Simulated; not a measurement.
# The cost of calculations on CCl2Na

CCl2Na has 4 atoms, and is taken here with a charge of −1 and with spin multiplicity 1. A run at the CCSD(T)/def2-TZVPPD level (174 basis functions) needed 3.0 min, on 2 threads of an Arm Neoverse V1. Every run below took under five minutes.

Neighbour distances: Na–Cl 2.51 Å, C–Cl 1.75 Å, Na–C 2.49 Å. Single points, computed with an electronic-structure code. Settings: def2-TZVPPD (174 functions). Each run used 2 threads of an Arm Neoverse V1.

| Method | Energy (hartree) | Correlation energy (hartree) | HOMO–LUMO gap (eV) | Wall time | Notes |
| --- | --- | --- | --- | --- | --- |
| PBE-D4 | −1120.28215 | – | – | 12 s |  |
| r²SCAN-D4 | −1120.70107 | – | – | 15 s |  |
| B3LYP-D4 | −1120.87503 | – | – | 9.5 s |  |
| PBE0-D4 | −1120.36583 | – | 1.96 | 9.5 s |  |
| ωB97M-V | −1120.75156 | – | – | 36 s |  |
| CCSD(T) | −1119.51065 | −0.77977 | – | 3.0 min | 12 frozen orbitals |

On like hardware and at like settings, r²SCAN-D4 took about 1.2 times as long as PBE-D4, ωB97M-V about 3.0 times and CCSD(T) about 15 times. The highest filled level lies above zero in at least one run, where the extra charge is then held only by the finite basis.

The CCSD(T) run was launched with `dft run in.yaml --threads 2 --pin off --events-out ev --progress --plain --max-ram 4352MiB`.

Times are wall-clock times, each measured once on a shared host, where other jobs can slow it. The program was a development build of December 2026, and later builds may differ in speed. Unless noted, its times include a search for a lower state from other starts. The results hold for the settings shown, and need not be converged.
